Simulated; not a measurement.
# C2H4SSi: results and run times by method

C2H4SSi (SMILES S=C1C[SiH2]1) has 8 atoms, and is taken here as neutral and with spin multiplicity 1. A run at the CCSD(T)/def2-TZVPP level (202 basis functions) took 54 s, on 2 threads of an Arm Neoverse V2. Every run below took under a minute.

Neighbour distances include: C–S 1.60 Å, Si–C 1.85 to 1.88 Å, C–C 1.49 Å, Si–H 1.48 Å. Single points, run with an electronic-structure code. Hardware for each run: 2 threads of an Arm Neoverse V2.

| Method | Basis | Energy (hartree) | Correlation energy (hartree) | HOMO–LUMO gap (eV) | Dipole (D) | Wall time | Notes |
| --- | --- | --- | --- | --- | --- | --- | --- |
| BLYP-D4 | def2-TZVPP (202 functions) | −766.24953 | – | 1.45 | – | 2.4 s |  |
| revPBE-D4 | def2-TZVPP (202 functions) | −766.14299 | – | 1.44 | – | 2.4 s |  |
| B97M-V | def2-TZVPP (202 functions) | −766.10062 | – | 1.82 | – | 9.5 s |  |
| r²SCAN-D4 | def2-TZVPP (202 functions) | −766.17200 | – | 1.69 | 2.60 | 5.5 s | also forces |
| BHLYP-D4 | def2-TZVPP (202 functions) | −766.22228 | – | 5.52 | – | 3.2 s |  |
| HSE06-D4 | def2-TZVPP (202 functions) | −765.90028 | – | 2.66 | – | 3.2 s |  |
| PBE0-D4 | def2-TZVPP (202 functions) | −765.91898 | – | 3.43 | – | 2.8 s |  |
| PBE-QIDH | def2-TZVPP (202 functions) | −765.72475 | – | – | – | 6.5 s | 12 frozen orbitals |
| MP2 | def2-QZVPP (374 functions) | −765.16822 | −0.65722 | – | – | 17 s | 12 frozen orbitals |
| RPA@PBE | def2-TZVPP (202 functions) | −765.47925 | −1.04324 | – | – | 5.5 s | 12 frozen orbitals |
| CCSD(T) | def2-TZVPP (202 functions) | −765.17457 | −0.68718 | – | – | 54 s | 12 frozen orbitals |

With matching settings and hardware, PBE-QIDH/def2-TZVPP took about 2.7 times as long as BLYP-D4/def2-TZVPP, RPA@PBE/def2-TZVPP about 2.3 times and CCSD(T)/def2-TZVPP about 22 times. No ratio to BLYP-D4/def2-TZVPP is drawn for r²SCAN-D4/def2-TZVPP or MP2/def2-QZVPP, since the runs differ in settings.

The CCSD(T)/def2-TZVPP run was launched with `dft run in.yaml --threads 2 --pin off --events-out ev --progress --plain --max-ram 4352MiB`.

Times are wall-clock times, each measured once on a host shared with other jobs, which makes it rough. The program was a development build of December 2026, and later builds may differ in speed. Unless noted, its times include a search for a lower state from other starts. The results hold for the settings shown, and need not be converged.
